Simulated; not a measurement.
# La35AsO54: results and run times by method

The system is a supercell of composition La35AsO54. A run at the HSE06 level (90 atoms, 1×1×1 k mesh) needed 7.5 min, on 8 threads of an Arm Neoverse V2, building on an earlier run.

Cell: 90 atoms, edges of 11.822, 11.822 and 12.376 Å, angles of 90°, 90° and 120°, 16.64 Å³ per atom. Single points with forces, computed with an electronic-structure code. Settings: no spin polarisation. Each one ran with 8 threads of an Arm Neoverse V2.
- PBE (plane waves to 420 eV with PAW (an earlier set); 2×2×2 shifted mesh; started from an earlier run; also populations and analysis of states): 2.7 min; gap 3.56 eV, largest force 0.043 eV/Å
- r²SCAN (plane waves to 500 eV with PAW (an earlier set); 1×1×1 mesh): 34 s; gap 3.91 eV, largest force 0.627 eV/Å
- HSE06 (plane waves to 420 eV with PAW (an earlier set); 1×1×1 mesh; started from an earlier run; also populations and analysis of states): 7.5 min; gap 4.82 eV, largest force 0.908 eV/Å

No ratio to PBE is drawn for r²SCAN or HSE06, since the runs differ in settings.

The HSE06 run was launched with `dft run input.yaml --threads 8 --pin off --max-ram 19783MiB --backend cpu --events-out ev --progress --plain --runs-dir out`.

Each time is the wall time of a single run on a host shared with other jobs, which makes it rough. The program was a development build of December 2026, and later builds may differ in speed. Gaps lie between the cell's highest filled and lowest empty level on the k mesh. Results belong to these settings; their convergence is not shown here.
